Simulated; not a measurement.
# What PBEsol and r²SCAN cost for Au2Sn

The system is a crystal of composition Au2Sn. A relaxation of cell and atoms at the r²SCAN level (3 atoms, 12×12×12 k mesh) took 3.0 min, on 1 thread of an Arm Neoverse V1.

Starting cell: 3 atoms, space group P6/mmm, edges of 4.658, 4.658 and 3.388 Å, angles of 90°, 90° and 120°, 21.22 Å³ per atom. Relaxation of cell and atoms, run with an electronic-structure code. Settings: plane waves to 500 eV with PAW; a 12×12×12 k mesh; no spin polarisation. r²SCAN took 3.0 min on 1 thread of an Arm Neoverse V1. Result: relaxed volume 21.02 Å³/atom, no gap.

Starting cell: 3 atoms, space group P6/mmm, edges of 4.631, 4.631 and 3.324 Å, angles of 90°, 90° and 120°, 20.58 Å³ per atom. Relaxation of cell and atoms, computed with an electronic-structure code. Settings: plane waves to 420 eV with PAW; a 12×12×12 k mesh; no spin polarisation. PBEsol took 55 s on 1 thread of an Arm Neoverse V1. Result: relaxed volume 20.33 Å³/atom, no gap.

The r²SCAN run was launched with `dft run input.yaml --threads 1 --pin off --max-ram 2560MiB --backend cpu --events-out ev --progress --plain --runs-dir out`.

Times are wall-clock times, each measured once on a host shared with other jobs, which makes it rough. The program was a development build of December 2026, and later builds may differ in speed. The results hold for the settings shown, and need not be converged.
